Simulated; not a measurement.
# What RPBE and ωB97 cost for C6H18N4W

C6H18N4W has 29 atoms, and is taken here with a charge of +1 and with spin multiplicity 2. A run at the ωB97/def2-SVPD level (379 basis functions) took 12 s, on one NVIDIA H100 GPU and 11 threads of an AMD EPYC 7R13 (Zen 3).

Neighbour distances: W–N 1.76 to 1.97 Å, C–N 1.42 to 1.44 Å, C–H 1.09 to 1.10 Å. Single points, computed with an electronic-structure code. Settings: def2-SVPD (379 functions); unrestricted; core potential. Hardware for each run: one NVIDIA H100 GPU and 11 threads of an AMD EPYC 7R13 (Zen 3).
- RPBE (also forces): 6.5 s; energy −525.19909 hartree
- ωB97 (scalar-relativistic): 12 s; energy −525.14819 hartree

No ratio is drawn from the two times, since the runs differ in settings.

Another geometry was used too. Neighbour distances: W–N 1.71 to 2.01 Å, W–C 2.87 to 2.97 Å, C–N 1.30 to 1.83 Å, C–H 0.81 to 1.29 Å. The geometry need not be a minimum. Single point, run with an electronic-structure code. Settings: def2-mTZVPP (336 functions); unrestricted; core potential. B97M-V took 9.5 s on one NVIDIA H100 GPU and 11 threads of an AMD EPYC 7R13 (Zen 3). Result: energy −525.20851 hartree.

The ωB97/def2-SVPD run was launched with `dft run in.yaml --threads 11 --pin off --events-out ev --progress --plain --max-ram 174080MiB --backend cuda --devices 0, --max-vram 75GiB`.

Times are wall-clock times, each measured once on a shared host, where other jobs can slow it. The times of the program are those of a development build of December 2026. Unless noted, its times include a search for a lower state from other starts. Results belong to these settings; their convergence is not shown here.
